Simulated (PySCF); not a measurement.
# C5H10F3P: results and run times by method

C5H10F3P (SMILES CCPCCC(F)(F)F) has 19 atoms, and is taken here as neutral and with spin multiplicity 1. An NMR calculation at the PBE0/pcSseg-1 level (210 basis functions) took 45 s in PySCF, on 1 thread of an Intel Xeon Platinum 8559C (Emerald Rapids). Every run below took under five minutes.

Neighbour distances include: C–P 1.86 to 1.87 Å, C–F 1.34 Å, C–C 1.51 to 1.52 Å, P–H 1.43 Å. NMR calculations, run with PySCF 2.14.0 (with in-house routines). Settings: pcSseg-1 (210 functions); density fitting. Each run used 1 thread of an Intel Xeon Platinum 8559C (Emerald Rapids).

| Method | Mean C shielding (ppm) | Mean H shielding (ppm) | HOMO–LUMO gap (eV) | Wall time | Notes |
| --- | --- | --- | --- | --- | --- |
| PBE | 134.7 | 29.43 | 5.65 | 61 s |  |
| PBE0 | 141.6 | 29.43 | 7.80 | 45 s | continuum solvent, tetrahydrofuran |

No ratio is drawn from the two times, since the runs differ in settings.

Each time is the wall time of a single run on a host shared with other jobs, which makes it rough. Results belong to these settings; their convergence is not shown here.
